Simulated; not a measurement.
# C4H11NOSi at 3 levels of theory: results, times and hardware

C4H11NOSi (SMILES CCC(=O)N[SiH2]C) has 18 atoms, and is taken here as neutral and with spin multiplicity 1. A run at the CCSD(T)/def2-SVP level (157 basis functions) needed 56 s, on 4 threads of an Arm Neoverse V1.

Neighbour distances include: Si–N 1.78 Å, Si–C 1.87 Å, C–O 1.22 Å, C–N 1.37 Å. Single points, computed with an electronic-structure code. Each run used 4 threads of an Arm Neoverse V1.

| Method | Basis | Energy (hartree) | Correlation energy (hartree) | Wall time | Notes |
| --- | --- | --- | --- | --- | --- |
| MP2 | def2-TZVPP (382 functions) | −577.55777 | −1.24612 | 14 s | 11 frozen orbitals |
| CCSD(T) | def2-SVP (157 functions) | −576.99471 | −1.11413 | 56 s | 11 frozen orbitals |

No ratio is drawn from the two times, since the runs differ in settings.

Another geometry was used too. Neighbour distances include: Si–N 1.76 Å, Si–C 1.89 Å, C–O 1.21 Å, C–N 1.35 Å. Single point, run with an electronic-structure code. Settings: def2-SVP (157 functions); no search from other starts. r²SCAN-D4 took 2.8 s on 4 threads of an Arm Neoverse V1. Result: energy −578.07607 hartree.

The CCSD(T)/def2-SVP run was launched with `dft run input.yaml --threads 4 --pin off --max-ram 7830MiB --events-out events.jsonl --progress --plain --runs-dir runs`.

Each time is the wall time of a single run on a host shared with other jobs, which makes it rough. The times of the program are those of a development build of December 2026. Unless noted, its times include a search for a lower state from other starts. The results hold for the settings shown, and need not be converged.
